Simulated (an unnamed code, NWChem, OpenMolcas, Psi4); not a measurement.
# CH3ClFIn: results and run times by method

CH3ClFIn (SMILES [CH3][In]([F])[Cl]) has 7 atoms, and is taken here as neutral and with spin multiplicity 1. A run at the CCSD(T)/def2-SVP level (87 basis functions) needed 24 s in the unnamed code, on 1 thread of an Arm Neoverse V2.

Neighbour distances: In–Cl 2.32 Å, In–F 1.95 Å, In–C 2.12 Å, C–H 1.09 Å. Single points, computed with the unnamed code. Settings: def2-SVP (87 functions); core potential. Hardware for each run: 1 thread of an Arm Neoverse V2.

| Method | Energy (hartree) | Correlation energy (hartree) | HOMO–LUMO gap (eV) | Wall time | Notes |
| --- | --- | --- | --- | --- | --- |
| BLYP | −789.81885 | – | 4.71 | 6.0 s |  |
| PBE | −789.56504 | – | 4.86 | 6.0 s |  |
| r²SCAN | −789.88245 | – | 5.47 | 13 s |  |
| HF | −787.58533 | – | 13.02 | 2.5 s |  |
| B3LYP | −789.98691 | – | 6.55 | 7.2 s |  |
| HSE06 | −789.59604 | – | 6.39 | 8.1 s |  |
| ωB97M-V | −789.78120 | – | 11.19 | 78 s |  |
| B2PLYP | −789.36322 | – | – | 11 s | 11 frozen orbitals |
| MP2 | −788.13416 | −0.54882 | – | 3.3 s | 11 frozen orbitals |
| RPA@PBE | −788.41370 | −0.87975 | – | 13 s | 11 frozen orbitals |
| CCSD(T) | −788.18030 | −0.59497 | – | 24 s | 11 frozen orbitals |

On like hardware and at like settings, ωB97M-V took about 13 times as long as PBE, B2PLYP about 1.9 times and MP2 about 0.55 times. A ratio under one can come from fewer iterations or a quieter host. No ratio to PBE is drawn for RPA@PBE or CCSD(T), because of different settings or searches for a lower state. MP2 gives 92 % of the correlation energy of CCSD(T).

The geometry is the same as above. Single points, computed with Psi4 1.11. Settings: def2-SVP (87 functions); core potential.

| Method | Energy (hartree) | Correlation energy (hartree) | HOMO–LUMO gap (eV) | Dipole (D) | Hardware | Notes |
| --- | --- | --- | --- | --- | --- | --- |
| PBE | −789.56504 | – | 4.86 | 3.83 | 1 thread, AMD EPYC 7R43 (Zen 3) |  |
| r²SCAN | −789.88255 | – | 5.47 | 4.04 | 1 thread, AMD EPYC 7R43 (Zen 3) |  |
| HF | −787.58533 | – | 13.02 | 4.27 | 1 thread, Intel Xeon 6975P-C (Granite Rapids) |  |
| ωB97M-V | −789.78123 | – | 11.19 | 3.93 | 1 thread, AMD EPYC 7R32 (Zen 2) |  |
| B2PLYP | −789.36322 | – | – | – | 1 thread, AMD EPYC 7R32 (Zen 2) | 11 frozen orbitals; density fitting for correlation |
| MP2 | −788.13416 | −0.54882 | – | – | 1 thread, Intel Xeon 6975P-C (Granite Rapids) | 11 frozen orbitals |
| MP3 | −788.15805 | −0.57271 | – | – | 1 thread, AMD EPYC 7R32 (Zen 2) | 11 frozen orbitals |
| CCSD(T) | −788.18030 | −0.59497 | – | – | 1 thread, Intel Xeon 6975P-C (Granite Rapids) | 11 frozen orbitals |

MP2 gives 92 % of the correlation energy of CCSD(T).

The geometry is the same as above. Single points, computed with OpenMolcas 26.06. Settings: def2-SVP (87 functions); core potential. Hardware for each run: 1 thread of an AMD EPYC 7R43 (Zen 3).

| Method | Energy (hartree) | Correlation energy (hartree) | HOMO–LUMO gap (eV) | Dipole (D) | Notes |
| --- | --- | --- | --- | --- | --- |
| PBE | −789.56504 | – | 4.86 | 3.83 | also forces |
| r²SCAN | −789.88234 | – | 5.47 | 4.04 | also forces |
| HF | −787.58533 | – | 13.02 | 4.27 | also forces |
| B3LYP | −789.98691 | – | 6.55 | 3.97 | also forces |
| B2PLYP | −789.36322 | – | – | – | 11 frozen orbitals |
| MP2 | −788.13416 | −0.54882 | – | – | 11 frozen orbitals |
| CCSD(T) | −788.18030 | −0.59497 | – | – | 11 frozen orbitals |

MP2 gives 92 % of the correlation energy of CCSD(T).

The geometry is the same as above. Single points, computed with NWChem 7.3.0. Settings: def2-SVP (87 functions); core potential. Hardware for each run: 1 thread of an Intel Xeon at 2.3 GHz.

| Method | Energy (hartree) | Correlation energy (hartree) | HOMO–LUMO gap (eV) | Dipole (D) | Notes |
| --- | --- | --- | --- | --- | --- |
| PBE | −789.56504 | – | 4.86 | 3.83 | also forces |
| HF | −787.58533 | – | 13.02 | 4.27 | also forces |
| PBE0 | −789.61150 | – | 7.17 | 4.03 | also forces |
| MP2 | −788.13416 | −0.54882 | – | – | 11 frozen orbitals; also forces |
| CCSD(T) | −788.18030 | −0.59497 | – | – | 11 frozen orbitals |

MP2 gives 92 % of the correlation energy of CCSD(T).

The CCSD(T) (unnamed code) run was launched with `dft run job.yaml --threads 1 --pin off --max-ram 3480MiB --events-out events.jsonl --progress --plain --runs-dir runs`.

Times are wall-clock times, each measured once on a shared host, where other jobs can slow it. The unnamed code was a development build of December 2026, and later builds may differ in speed. Unless noted, its times include a search for a lower state from other starts. Results belong to these settings; their convergence is not shown here.
